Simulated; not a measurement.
How long does CCSDT(Q) take for AlPNH?

AlPNH has 4 atoms, and is taken here with a charge of +1 and with spin multiplicity 4, which need not be its ground state. A run at the CCSDT(Q)/6-31G level (37 basis functions) finished in 15 s, on 1 thread of an Arm Neoverse V1.

Neighbour distances: Al–P 2.30 Å, P–N 1.66 Å, Al–N 1.75 Å, Al–H 1.57 Å. Single points, computed with an electronic-structure code. Each one ran with 1 thread of an Arm Neoverse V1.

Method         Basis                   Energy (hartree)  Correlation energy (hartree)  Wall time  Notes
PBE            cc-pVDZ (55 functions)  −638.31782        –                             7.0 s      unrestricted
r²SCAN         cc-pVDZ (55 functions)  −638.59603        –                             14 s       unrestricted; also forces
HF             cc-pVDZ (55 functions)  −637.30328        –                             3.1 s      unrestricted
B3LYP          cc-pVDZ (55 functions)  −638.70807        –                             4.8 s      unrestricted
CAM-B3LYP      cc-pVDZ (55 functions)  −638.65224        –                             18 s       unrestricted
ωB97M-V        cc-pVDZ (55 functions)  −638.62096        –                             24 s       unrestricted; also forces
PBE-QIDH       cc-pVDZ (55 functions)  −638.15061        –                             15 s       11 frozen orbitals; unrestricted
RPA@PBE        cc-pVDZ (55 functions)  −637.73991        −0.48270                      13 s       11 frozen orbitals; unrestricted
MRCISD+Q(3,7)  6-31G (37 functions)    −637.34115        –                             5.5 s      frozen core; restricted open-shell
CCSDT(Q)       6-31G (37 functions)    −637.34707        −0.17896                      15 s       11 frozen orbitals; unrestricted

No ratio to PBE/cc-pVDZ is drawn for the higher levels, because of different settings or searches for a lower state.

The CCSDT(Q)/6-31G run was launched with:
    dft run in.yaml --threads 1 --pin off --events-out ev --progress --plain --max-ram 2393MiB

Times are wall-clock times, each measured once on a shared host, where other jobs can slow it. The program was a development build of December 2026, and later builds may differ in speed. Unless noted, its times include a search for a lower state from other starts. The results hold for the settings shown, and need not be converged.
